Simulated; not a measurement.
# Timings for C3H7BN2Si: r²SCAN, CCSD(T) and more

C3H7BN2Si (SMILES Bn1ccc([SiH3])n1) has 14 atoms, and is taken here as neutral and with spin multiplicity 1. A run at the CCSD(T)/def2-SVP level (137 basis functions) finished in 54 s, on 2 threads of an AMD EPYC 7R43 (Zen 3). Every run below took under a minute.

Neighbour distances include: Si–C 1.89 Å, N–N 1.38 Å, C–N 1.33 to 1.39 Å, C–C 1.37 to 1.45 Å. Single points, computed with an electronic-structure code. Hardware for each run: 2 threads of an AMD EPYC 7R43 (Zen 3).

| Method | Basis | Energy (hartree) | Correlation energy (hartree) | Wall time | Notes |
| --- | --- | --- | --- | --- | --- |
| MP2 | def2-TZVPP (326 functions) | −541.38244 | −1.10175 | 27 s | 11 frozen orbitals |
| CCSD(T) | def2-SVP (137 functions) | −540.89331 | −0.99462 | 54 s | 11 frozen orbitals |

No cost ratio is given, since the runs differ in settings.

Another geometry was used too. Neighbour distances include: Si–C 1.88 Å, N–N 1.36 Å, C–N 1.31 to 1.38 Å, C–C 1.36 to 1.43 Å. Single point, computed with an electronic-structure code. Settings: def2-SVP (137 functions); no search from other starts. r²SCAN-D4 took 4.2 s on 2 threads of an AMD EPYC 7R43 (Zen 3). Result: energy −541.90810 hartree, HOMO–LUMO gap 4.43 eV.

The CCSD(T)/def2-SVP run was launched with `dft run input.yaml --threads 2 --pin off --max-ram 5220MiB --events-out events.jsonl --progress --plain --runs-dir runs`.

Times are wall-clock times, each measured once on a shared host, where other jobs can slow it. The times of the program are those of a development build of December 2026. Unless noted, its times include a search for a lower state from other starts. The results hold for the settings shown, and need not be converged.
